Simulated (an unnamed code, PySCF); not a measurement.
What CCSD(T) cost for SiN4H8

SiN4H8 (SMILES N[Si](N)(N)N) has 13 atoms, and is taken here as neutral and with spin multiplicity 1. A run at the CCSD(T)/def2-TZVPP level (278 basis functions) finished in 4.4 min in the unnamed code, on 4 threads of an Arm Neoverse V1.

Neighbour distances: Si–N 1.72 Å, N–H 1.01 Å. Single points, run with the unnamed code. Each one ran with 4 threads of an Arm Neoverse V1.

Method      Basis                       Energy (hartree)  Correlation energy (hartree)  HOMO–LUMO gap (eV)  Wall time  Notes
LDA         def2-TZVPP (278 functions)  −510.58836        –                             5.31                1.4 s
BLYP-D4     def2-TZVPP (278 functions)  −513.50881        –                             5.10                2.3 s
B97M-V      def2-TZVPP (278 functions)  −513.46164        –                             5.84                10 s
r²SCAN-D4   def2-TZVPP (278 functions)  −513.42741        –                             6.30                5.5 s      also forces
HSE06-D4    def2-TZVPP (278 functions)  −513.18340        –                             6.76                3.5 s
PBE0-D4     def2-TZVPP (278 functions)  −513.20215        –                             7.53                3.3 s
r²SCAN0-D4  def2-TZVPP (278 functions)  −513.39733        –                             8.23                6.0 s
PBE-QIDH    def2-TZVPP (278 functions)  −513.08624        –                             –                   6.5 s      9 frozen orbitals
MP2         def2-QZVPP (538 functions)  −512.72692        −1.05458                      –                   31 s       9 frozen orbitals
RPA@PBE     def2-TZVPP (278 functions)  −513.16674        −1.56832                      –                   8.0 s      9 frozen orbitals
CCSD(T)     def2-TZVPP (278 functions)  −512.70632        −1.05533                      –                   4.4 min    9 frozen orbitals

At the same numerical settings on the same kind of machine, PBE-QIDH/def2-TZVPP took about 4.7 times as long as LDA/def2-TZVPP, RPA@PBE/def2-TZVPP about 5.7 times and CCSD(T)/def2-TZVPP about 190 times. No ratio to LDA/def2-TZVPP is drawn for r²SCAN-D4/def2-TZVPP or MP2/def2-QZVPP, since the runs differ in settings.

Neighbour distances: Si–N 1.72 Å, N–H 1.01 Å. Single points, run with PySCF 2.14.0. Settings: density fitting. Each run used 2 threads of an Intel Xeon 6975P-C (Granite Rapids).

Method     Basis                       Energy (hartree)  Correlation energy (hartree)  HOMO–LUMO gap (eV)  Notes
PBE-D4     def2-TZVPP (278 functions)  −513.16066        –                             5.35
r²SCAN-D4  def2-TZVPP (278 functions)  −513.43166        –                             6.38
ωB97M-V    def2-TZVPP (278 functions)  −513.47137        –                             11.37
B2PLYP     def2-TZVPP (278 functions)  −513.28470        –                             –                   9 frozen orbitals
MP2        def2-TZVPP (278 functions)  −512.63702        −0.98275                      –                   9 frozen orbitals
CCSD(T)    def2-TZVP (209 functions)   −512.67842        −1.03152                      –                   9 frozen orbitals

Neighbour distances at the start: Si–N 1.82 Å, N–H 1.06 Å. Geometry optimisations, computed with the unnamed code. Settings: 6-31G (65 functions).

Method     Energy (hartree)  Wall time  Hardware
LDA        −510.31044        30 s       1 thread, Arm Neoverse V1
r²SCAN-D4  −513.16062        30 s       1 thread, Intel Xeon 6975P-C (Granite Rapids)
PBE0-D4    −512.93965        42 s       1 thread, Arm Neoverse V1

No ratio to LDA is drawn for r²SCAN-D4 or PBE0-D4, because of different hardware or possibly different numbers of steps.

The CCSD(T)/def2-TZVPP run was launched with:
    dft run in.yaml --threads 4 --pin off --events-out ev --progress --plain --max-ram 10444MiB

Each time is the wall time of a single run on a shared host, where other jobs can slow it. The times of the unnamed code are those of a development build of December 2026. Unless noted, its times include a search for a lower state from other starts. Results belong to these settings; their convergence is not shown here.
